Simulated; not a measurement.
What HF and r²SCAN cost for GeSi2H4F

GeSi2H4F has 8 atoms, and is taken here with a charge of +1 and with spin multiplicity 1. A run at the r²SCAN-D4/def2-SVP level (102 basis functions) took 0.94 s, on 2 threads of an Intel Xeon 6975P-C (Granite Rapids). Every run below took under ten seconds.

Neighbour distances: Ge–F 1.88 Å, Si–Si 2.30 Å, Ge–H 1.67 Å, Si–H 1.47 to 1.50 Å. No bond of normal length joins GeHF and Si2H3, which come within 2.59 Å. Single points, computed with an electronic-structure code. Each run used 2 threads of an Intel Xeon 6975P-C (Granite Rapids).

Method     Basis                     Energy (hartree)  HOMO–LUMO gap (eV)  Wall time  Notes
r²SCAN-D4  def2-SVP (102 functions)  −2757.22351       0.96                0.94 s     no search from other starts
HF         STO-3G (45 functions)     −2722.99341       –                   0.16 s

No cost ratio is given, since the runs differ in settings.

The r²SCAN-D4/def2-SVP run was launched with:
    dft run input.yaml --threads 2 --pin off --max-ram 4350MiB --events-out events.jsonl --progress --plain --runs-dir runs

Each time is the wall time of a single run on a host shared with other jobs, which makes it rough. The times of the program are those of a development build of December 2026. Unless noted, its times include a search for a lower state from other starts. The results hold for the settings shown, and need not be converged.
